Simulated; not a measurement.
# Mg2Se2 at 11 levels of theory: results, times and hardware

Mg2Se2 has 4 atoms, and is taken here as neutral and with spin multiplicity 1. A run at the CCSD(T)/def2-TZVPP level (160 basis functions) took 44 s, on 4 threads of an Arm Neoverse V2, building on an earlier run. Every run below took under a minute.

Neighbour distances: Mg–Se 2.46 Å, Mg–Mg 2.72 Å. Single points, computed with an electronic-structure code. Each run used 4 threads of an Arm Neoverse V2.

| Method | Basis | Energy (hartree) | Correlation energy (hartree) | HOMO–LUMO gap (eV) | Wall time | Notes |
| --- | --- | --- | --- | --- | --- | --- |
| PBE-D4 | def2-TZVP (160 functions) | −5202.45930 | – | 1.65 | 1.4 s | no search from other starts; started from an earlier run |
| B97M-V | def2-TZVP (160 functions) | −5202.44998 | – | 1.86 | 5.5 s | no search from other starts; started from an earlier run |
| r²SCAN-D4 | def2-TZVP (160 functions) | −5203.35376 | – | 2.15 | 2.8 s | no search from other starts; started from an earlier run |
| HF | ANO-RCC-VTZP (154 functions) | −5256.21312 | – | – | 3.6 s |  |
| LC-ωPBE | def2-TZVP (160 functions) | −5202.59943 | – | 7.38 | 1.6 s | no search from other starts; started from an earlier run |
| r²SCANh-D4 | def2-TZVP (160 functions) | −5203.34348 | – | 2.71 | 3.9 s | no search from other starts; started from an earlier run |
| ωB97M-V | def2-TZVP (160 functions) | −5203.13469 | – | 6.57 | 6.5 s | no search from other starts; started from an earlier run |
| PBE-QIDH | def2-TZVP (160 functions) | −5201.94312 | – | – | 3.6 s | 20 frozen orbitals; no search from other starts; started from an earlier run |
| MP2 | def2-TZVP (160 functions) | −5199.98417 | −0.91281 | – | 1.5 s | 20 frozen orbitals; no search from other starts; started from an earlier run |
| RPA@PBE | def2-TZVP (160 functions) | −5200.38333 | −1.36392 | – | 2.6 s | 20 frozen orbitals; no search from other starts; started from an earlier run |
| CCSD(T) | def2-TZVPP (160 functions) | −5200.02911 | −0.95774 | – | 44 s | 20 frozen orbitals; no search from other starts; started from an earlier run |

No ratio to PBE-D4/def2-TZVP is drawn for the higher levels, because of different settings or a start from an earlier run.

The CCSD(T)/def2-TZVPP run was launched with `dft run in.yaml --threads 4 --pin off --events-out ev --progress --plain --max-ram 3916MiB`.

Times are wall-clock times, each measured once on a host shared with other jobs, which makes it rough. The program was a development build of December 2026, and later builds may differ in speed. Unless noted, its times include a search for a lower state from other starts. The results hold for the settings shown, and need not be converged.
